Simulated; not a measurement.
# The cost of calculations on C5H8SeSi

C5H8SeSi (SMILES [SiH3]Cc1ccc[se]1) has 15 atoms, and is taken here as neutral and with spin multiplicity 1. A run at the CCSD(T)/def2-SVP level (160 basis functions) finished in 62 s, on 4 threads of an Arm Neoverse V1.

Neighbour distances include: C–Se 1.87 to 1.89 Å, Si–C 1.91 Å, C–C 1.38 to 1.50 Å, Si–H 1.50 to 1.51 Å. Single points, computed with an electronic-structure code. Each run used 4 threads of an Arm Neoverse V1.

| Method | Basis | Energy (hartree) | Correlation energy (hartree) | Wall time | Notes |
| --- | --- | --- | --- | --- | --- |
| MP2 | def2-TZVPP (357 functions) | −2884.03798 | −1.21719 | 17 s | 19 frozen orbitals |
| CCSD(T) | def2-SVP (160 functions) | −2883.31499 | −1.10549 | 62 s | 19 frozen orbitals |

No cost ratio is given, since the runs differ in settings.

The CCSD(T)/def2-SVP run was launched with `dft run input.yaml --threads 4 --pin off --max-ram 7830MiB --events-out events.jsonl --progress --plain --runs-dir runs`.

Times are wall-clock times, each measured once on a shared host, where other jobs can slow it. The program was a development build of December 2026, and later builds may differ in speed. Unless noted, its times include a search for a lower state from other starts. Results belong to these settings; their convergence is not shown here.
